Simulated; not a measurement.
# Timings for AlSi2NH8O: PBE, CCSD(T) and more

AlSi2NH8O has 13 atoms, and is taken here as neutral and with spin multiplicity 1. A run at the CCSD(T)/def2-TZVPP level (300 basis functions) needed 3.4 min, on 4 threads of an Arm Neoverse V2. Every run below took under five minutes.

Neighbour distances include: Al–Si 2.38 to 2.45 Å, Si–O 1.66 Å, Si–N 1.88 Å, Al–N 2.03 Å. Single points, run with an electronic-structure code. Hardware for each run: 4 threads of an Arm Neoverse V2.

| Method | Basis | Energy (hartree) | Correlation energy (hartree) | HOMO–LUMO gap (eV) | Dipole (D) | Wall time | Notes |
| --- | --- | --- | --- | --- | --- | --- | --- |
| PBE-D4 | def2-TZVPP (300 functions) | −955.77053 | – | 4.04 | 2.05 | 3.0 s | also forces |
| r²SCAN-D4 | def2-TZVPP (300 functions) | −956.20770 | – | 4.50 | 2.08 | 6.0 s | also forces |
| PBE0-D4 | def2-TZVPP (300 functions) | −955.85678 | – | 5.81 | – | 3.9 s |  |
| ωB97M-V | def2-TZVPP (300 functions) | −956.23423 | – | 9.34 | 1.90 | 14 s | also forces |
| ωB97X-V | def2-TZVPP (300 functions) | −956.17888 | – | 9.88 | – | 10 s |  |
| B2PLYP | def2-TZVPP (300 functions) | −955.89559 | – | – | – | 7.0 s | 17 frozen orbitals |
| MP2 | def2-QZVPP (564 functions) | −954.78618 | −0.85054 | – | – | 27 s | 17 frozen orbitals |
| CCSD(T) | def2-TZVPP (300 functions) | −954.78600 | −0.88171 | – | – | 3.4 min | 17 frozen orbitals |

With matching settings and hardware, r²SCAN-D4/def2-TZVPP took about 2.0 times as long as PBE-D4/def2-TZVPP, and ωB97M-V/def2-TZVPP about 4.7 times. No ratio to PBE-D4/def2-TZVPP is drawn for the other higher levels, since the runs differ in settings.

The CCSD(T)/def2-TZVPP run was launched with `dft run in.yaml --threads 4 --pin off --events-out ev --progress --plain --max-ram 10444MiB`.

Times are wall-clock times, each measured once on a host shared with other jobs, which makes it rough. The times of the program are those of a development build of December 2026. Unless noted, its times include a search for a lower state from other starts. Results belong to these settings; their convergence is not shown here.
